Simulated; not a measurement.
# Timings for BaRhO3: PBE and r²SCAN

The system is a crystal of composition BaRhO3. A run at the r²SCAN level (5 atoms, 10×10×10 k mesh) finished in 13 s, on 1 thread of an Arm Neoverse V2. Every run below took under five minutes.

Cell: 5 atoms, space group Pm-3m, edges of 4.094 Å, angles of 90°, 13.73 Å³ per atom. Single points with forces and stress, run with an electronic-structure code. Settings: a 10×10×10 k mesh; no spin polarisation. Each one ran with 1 thread of an Arm Neoverse V2.
- PBE (plane waves to 420 eV with PAW): 5.1 s; no gap, pressure −4.9 GPa
- r²SCAN (plane waves to 500 eV with PAW): 13 s; no gap, pressure −8.8 GPa

No cost ratio is given, since the runs differ in settings.

Starting cell: 5 atoms, space group Pm-3m, edges of 3.842 Å, angles of 90°, 11.34 Å³ per atom. Relaxation of cell and atoms, computed with an electronic-structure code. Further output: DOS, Bader charges, populations and fields on a grid. Settings: plane waves to 500 eV with PAW; a 6×6×6 k mesh; spin-polarised; started from an earlier run. r²SCAN took 69 s on 2 threads of an Arm Neoverse V1. Result: relaxed volume 13.05 Å³/atom, no gap, net moment 1.59 μB.

The r²SCAN (single point) run was launched with `dft run input.yaml --threads 1 --pin off --max-ram 2560MiB --backend cpu --events-out ev --progress --plain --runs-dir out`.

Each time is the wall time of a single run on a host shared with other jobs, which makes it rough. The program was a development build of December 2026, and later builds may differ in speed. The results hold for the settings shown, and need not be converged.
